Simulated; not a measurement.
# The cost of calculations on Y3InO6

The system is a periodic cell of composition Y3InO6. A run at the HSE06 level (80 atoms, 1×1×1 shifted k mesh) needed 24 s, on one NVIDIA GB200 GPU and 8 threads of an Arm Neoverse V2. Every run below took under a minute.

Cell: 80 atoms, space group P1, edges of 10.456 Å, angles of 90°, 14.29 Å³ per atom. Single point with forces, populations and analysis of states, computed with an electronic-structure code. Settings: plane waves to 420 eV with PAW; a 1×1×1 shifted k mesh; no spin polarisation; symmetry off. HSE06 took 24 s on one NVIDIA GB200 GPU and 8 threads of an Arm Neoverse V2. Result: gap 5.09 eV, largest force 0.182 eV/Å.

Starting cell: 80 atoms, space group P1, edges of 10.448 Å, angles of 90°, 14.26 Å³ per atom. Relaxation of the atoms and part of the cell, run with an electronic-structure code. Further output: populations. Settings: plane waves to 420 eV with PAW; a 1×1×1 shifted k mesh; no spin polarisation; symmetry off. PBEsol took 5.4 s on one NVIDIA GB200 GPU and 8 threads of an Arm Neoverse V2. Result: relaxed volume 14.29 Å³/atom, gap 3.49 eV.

The HSE06 run was launched with `dft run in.yaml --threads 8 --pin off --max-ram 118750MiB --runs-dir r --events-out ev --progress --plain --backend cuda --devices 0, --max-vram 170GiB`.

Each time is the wall time of a single run on a shared host, where other jobs can slow it. Other jobs may have used the GPU too. The program was a development build of December 2026, and later builds may differ in speed. Gaps are read on the k mesh, which can miss the band edges. The results hold for the settings shown, and need not be converged.
